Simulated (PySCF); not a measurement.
# C2H2AgO2: results and run times by method

C2H2AgO2 has 7 atoms, and is taken here with a charge of +1 and with spin multiplicity 1. A run at the B3LYP-D3(BJ)/def2-TZVP level (176 basis functions) took 6.7 s in PySCF, on 1 thread of an Arm Neoverse V1.

Neighbour distances: Ag–O 2.39 Å, C–O 1.21 Å, C–C 1.54 Å, C–H 1.11 Å. Single points, run with PySCF 2.14.0 (with in-house routines). Settings: def2-TZVP (176 functions); density fitting; core potential. Hardware for each run: 1 thread of an Arm Neoverse V1.

| Method | Energy (hartree) | HOMO–LUMO gap (eV) | Wall time |
| --- | --- | --- | --- |
| BLYP-D3(BJ) | −374.60041 | 2.26 | 17 s |
| BP86-D3(BJ) | −374.77631 | 2.23 | 17 s |
| B3LYP-D3(BJ) | −374.72522 | 4.37 | 6.7 s |
| PBE0-D3(BJ) | −374.40858 | 4.84 | 6.3 s |

On like hardware and at like settings, PBE0-D3(BJ) took about 0.37 times as long as BLYP-D3(BJ). A ratio under one can come from fewer iterations or a quieter host.

Each time is the wall time of a single run on a shared host, where other jobs can slow it. The results hold for the settings shown, and need not be converged.
